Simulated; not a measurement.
# What PBE and CCSD(T) cost for AlH3OCl2

AlH3OCl2 has 7 atoms, and is taken here as neutral and with spin multiplicity 1. A run at the CCSD(T)/def2-TZVPP level (199 basis functions) took 28 s, on 4 threads of an Arm Neoverse V2. Every run below took under a minute.

Neighbour distances: Al–Cl 2.11 to 2.13 Å, Al–O 1.97 Å, Al–H 1.58 Å, O–H 0.96 to 0.97 Å. The geometry need not be a minimum. Single points, run with an electronic-structure code. Each run used 4 threads of an Arm Neoverse V2.

| Method | Basis | Energy (hartree) | Correlation energy (hartree) | HOMO–LUMO gap (eV) | Wall time | Notes |
| --- | --- | --- | --- | --- | --- | --- |
| LDA | def2-TZVPP (199 functions) | −1235.51317 | – | – | 0.70 s |  |
| PBE-D4 | def2-TZVPP (199 functions) | −1239.50522 | – | – | 1.1 s |  |
| B97M-V | def2-TZVPP (199 functions) | −1239.78631 | – | – | 4.7 s |  |
| r²SCAN-D4 | def2-TZVPP (199 functions) | −1239.98116 | – | – | 2.5 s |  |
| HF | STO-3G (35 functions) | −1223.97148 | – | – | 0.10 s |  |
| B3LYP-D4 | def2-TZVPP (199 functions) | −1240.16567 | – | – | 1.6 s |  |
| PBE0-D4 | def2-TZVPP (199 functions) | −1239.60746 | – | 7.68 | 1.8 s |  |
| ωB97M-V | def2-TZVPP (199 functions) | −1240.01567 | – | – | 4.8 s |  |
| B2PLYP | def2-TZVPP (199 functions) | −1239.67820 | – | – | 2.5 s | 16 frozen orbitals |
| MP2 | def2-QZVPP (357 functions) | −1238.59740 | −0.78219 | – | 7.0 s | 16 frozen orbitals |
| RPA@PBE | def2-TZVPP (199 functions) | −1238.89635 | −1.16421 | – | 2.2 s | 16 frozen orbitals |
| CCSD(T) | def2-TZVPP (199 functions) | −1238.56532 | −0.78670 | – | 28 s | 16 frozen orbitals |

At the same numerical settings on the same kind of machine, B2PLYP/def2-TZVPP took about 2.3 times as long as PBE-D4/def2-TZVPP, RPA@PBE/def2-TZVPP about 2.0 times and CCSD(T)/def2-TZVPP about 25 times. No ratio to PBE-D4/def2-TZVPP is drawn for MP2/def2-QZVPP, since the runs differ in settings.

The CCSD(T)/def2-TZVPP run was launched with `dft run in.yaml --threads 4 --pin off --events-out ev --progress --plain --max-ram 9574MiB`.

Times are wall-clock times, each measured once on a shared host, where other jobs can slow it. The times of the program are those of a development build of December 2026. Unless noted, its times include a search for a lower state from other starts. The results hold for the settings shown, and need not be converged.
